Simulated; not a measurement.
# Rb2F2: results and run times by method

Rb2F2 has 4 atoms, and is taken here with a charge of −1 and with spin multiplicity 2. A run at the PBE0-D4/def2-TZVPD level (146 basis functions) took 26 s, on 4 threads of an Arm Neoverse V2.

Neighbour distances: Rb–Rb 3.79 Å, Rb–F 2.53 Å. Single points, run with an electronic-structure code. Settings: def2-TZVPD (146 functions); unrestricted; core potential. Hardware for each run: 4 threads of an Arm Neoverse V2.
- PBE-D4 (no search from other starts; started from an earlier run): 2.6 s; energy −247.94982 hartree
- r²SCAN-D4 (no search from other starts; started from an earlier run): 5.0 s; energy −248.08190 hartree
- PBE0-D4: 26 s; energy −247.93886 hartree

No ratio to PBE-D4 is drawn for r²SCAN-D4 or PBE0-D4, because of different settings or a start from an earlier run. The highest filled level lies above zero in at least one run, where the extra charge is then held only by the finite basis.

The PBE0-D4 run was launched with `dft run in.yaml --threads 4 --pin off --events-out ev --progress --plain --max-ram 3916MiB`.

Times are wall-clock times, each measured once on a host shared with other jobs, which makes it rough. The program was a development build of December 2026, and later builds may differ in speed. Unless noted, its times include a search for a lower state from other starts. The results hold for the settings shown, and need not be converged.
